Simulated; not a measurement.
# The cost of calculations on C3CoNO4

C3CoNO4 has 9 atoms, and is taken here with a charge of −1 and with spin multiplicity 2. A run at the PBE0-D4/def2-TZVPD level (356 basis functions) finished in 1.9 min, on 4 threads of an Intel Xeon 6975P-C (Granite Rapids).

Neighbour distances: Co–N 1.64 Å, Co–C 1.79 Å, N–O 1.15 Å, C–O 1.15 Å. Single points, computed with an electronic-structure code. Settings: def2-TZVPD (356 functions); unrestricted; no search from other starts. Hardware for each run: 4 threads of an Intel Xeon 6975P-C (Granite Rapids).

| Method | Energy (hartree) | Wall time | Notes |
| --- | --- | --- | --- |
| PBE-D4 | −1852.36516 | 76 s | started from an earlier run |
| r²SCAN-D4 | −1852.81343 | 67 s | started from an earlier run |
| PBE0-D4 | −1852.25116 | 1.9 min |  |

No ratio to PBE-D4 is drawn for r²SCAN-D4 or PBE0-D4, because of different settings or a start from an earlier run. The highest filled level lies above zero in at least one run, where the extra charge is then held only by the finite basis.

The PBE0-D4 run was launched with `dft run in.yaml --threads 4 --pin off --events-out ev --progress --plain --max-ram 8704MiB`.

Times are wall-clock times, each measured once on a shared host, where other jobs can slow it. The times of the program are those of a development build of December 2026. Results belong to these settings; their convergence is not shown here.
